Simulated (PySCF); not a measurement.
# The cost of calculations on C6H5F3O

C6H5F3O (SMILES C=C=C=CCOC(F)(F)F) has 15 atoms, and is taken here as neutral and with spin multiplicity 1. A TDDFT calculation at the PBE0/def2-SVPD level (252 basis functions) finished in 37 s in PySCF, on 1 thread of an Arm Neoverse V1. Every run below took under a minute.

Neighbour distances: C–F 1.33 to 1.35 Å, C–O 1.31 to 1.44 Å, C–C 1.26 to 1.50 Å, C–H 1.08 to 1.10 Å. TDDFT calculations with polarisability, run with PySCF 2.14.0 (with in-house routines). Settings: density fitting. Each one ran with 1 thread of an Arm Neoverse V1.

| Method | Basis | Lowest singlet excitation (eV) | HOMO–LUMO gap (eV) | Wall time | Notes |
| --- | --- | --- | --- | --- | --- |
| HCTH407 | 6-31G* (150 functions) | 4.20 | 3.66 | 17 s | 1 singlet and 2 triplets; Tamm–Dancoff; continuum solvent, tetrahydrofuran |
| PBE0 | def2-SVPD (252 functions) | 4.19 | 5.40 | 37 s | 1 singlet and 2 triplets |

No cost ratio is given, since the runs differ in settings.

Each time is the wall time of a single run on a host shared with other jobs, which makes it rough. Results belong to these settings; their convergence is not shown here.
